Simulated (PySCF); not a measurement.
The cost of calculations on C2H6F4O3Si3

C2H6F4O3Si3 (SMILES C[Si]1(F)O[Si](C)(F)O[Si](F)(F)O1) has 18 atoms, and is taken here as neutral and with spin multiplicity 1. A run at the PBE0/def2-SVP level (210 basis functions) needed 20 s in PySCF, on 1 thread of an Arm Neoverse V1. Every run below took under a minute.

Neighbour distances: Si–F 1.58 to 1.60 Å, Si–O 1.60 to 1.63 Å, Si–C 1.87 Å, C–H 1.08 to 1.09 Å. Single points, computed with PySCF 2.14.0 (with in-house routines). Settings: density fitting. Each run used 1 thread of an Arm Neoverse V1.

Method  Basis                     Energy (hartree)  HOMO–LUMO gap (eV)  Dipole (D)  Wall time  Notes
TPSS    6-31+G* (240 functions)   −1574.02971       7.45                2.66        37 s       continuum solvent, dichloromethane
PBE0    def2-SVP (210 functions)  −1572.04487       10.47               2.57        20 s       continuum solvent, chloroform

No cost ratio is given, since the runs differ in settings.

Times are wall-clock times, each measured once on a host shared with other jobs, which makes it rough. The results hold for the settings shown, and need not be converged.
